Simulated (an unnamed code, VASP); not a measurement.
# How long does HSE06 take for Si32C32?

The system is a supercell of composition Si32C32. A run at the HSE06 level (64 atoms, 1×1×1 shifted k mesh) finished in 32 s in the unnamed code, on one NVIDIA H100 GPU and 4 threads of an AMD EPYC 7R13 (Zen 3).

Cell: 64 atoms, edges of 8.714 Å, angles of 90°, 10.34 Å³ per atom. Single point with forces, populations and analysis of states, run with the unnamed code. Settings: plane waves to 420 eV with PAW; a 1×1×1 shifted k mesh; no spin polarisation; symmetry off. HSE06 took 32 s on one NVIDIA H100 GPU and 4 threads of an AMD EPYC 7R13 (Zen 3). Result: largest force 0.159 eV/Å.

At one k point in this cell, the results of HSE06 may be off.

Cell: 64 atoms, edges of 8.714 Å, angles of 90°, 10.34 Å³ per atom. Its atoms' positions may differ from those above. Single point with forces, stress and fields on a grid, computed with VASP 6.6.1. Settings: plane waves to 520 eV with PAW (C, Si); a 1×1×1 shifted k mesh; no spin polarisation; symmetry off. PBEsol result: gap 1.60 eV, pressure 2.1 GPa, largest force 0.141 eV/Å.

A busy host probably lengthened the run of PBEsol.

The HSE06 run was launched with `dft run in.yaml --threads 4 --pin off --max-ram 61750MiB --runs-dir r --events-out ev --progress --plain --backend cuda --devices 0, --max-vram 37GiB`.

Each time is the wall time of a single run on a host shared with other jobs, which makes it rough. Other jobs may have used the GPU too. The times of the unnamed code are those of a development build of December 2026. Gaps lie between the cell's highest filled and lowest empty level on the k mesh. The 1×1×1 mesh is coarse, and a denser one would cost more. Results belong to these settings; their convergence is not shown here.
